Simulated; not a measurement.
# The cost of calculations on C2H9BS

C2H9BS (SMILES C[BH2-][SH+]C) has 13 atoms, and is taken here as neutral and with spin multiplicity 1. A run at the CCSD(T)/def2-SVP level (105 basis functions) needed 5.4 s, on 2 threads of an Arm Neoverse V2. Every run below took under ten seconds.

Neighbour distances include: C–S 1.81 Å, B–S 1.99 Å, B–C 1.60 Å, S–H 1.36 Å. Single points, computed with an electronic-structure code. Each one ran with 2 threads of an Arm Neoverse V2.

| Method | Basis | Energy (hartree) | Correlation energy (hartree) | HOMO–LUMO gap (eV) | Dipole (D) | Wall time | Notes |
| --- | --- | --- | --- | --- | --- | --- | --- |
| PBE0 | def2-TZVPD (238 functions) | −504.42979 | – | 7.39 | 4.11 | 6.3 s | also forces |
| MP2 | def2-TZVPP (261 functions) | −503.89694 | −0.67827 | – | – | 4.2 s | 8 frozen orbitals |
| CCSD(T) | def2-SVP (105 functions) | −503.59048 | −0.62712 | – | – | 5.4 s | 8 frozen orbitals |

No ratio to PBE0/def2-TZVPD is drawn for MP2/def2-TZVPP or CCSD(T)/def2-SVP, since the runs differ in settings.

Another geometry was used too. Neighbour distances include: C–S 1.83 Å, B–S 2.04 Å, B–C 1.61 Å, S–H 1.34 Å. Single point, computed with an electronic-structure code. Settings: def2-SVP (105 functions); no search from other starts. r²SCAN-D4 took 1.5 s on 2 threads of an Arm Neoverse V2. Result: energy −504.35042 hartree.

The CCSD(T)/def2-SVP run was launched with `dft run input.yaml --threads 2 --pin off --max-ram 4350MiB --events-out events.jsonl --progress --plain --runs-dir runs`.

Times are wall-clock times, each measured once on a shared host, where other jobs can slow it. The program was a development build of December 2026, and later builds may differ in speed. Unless noted, its times include a search for a lower state from other starts. Results belong to these settings; their convergence is not shown here.
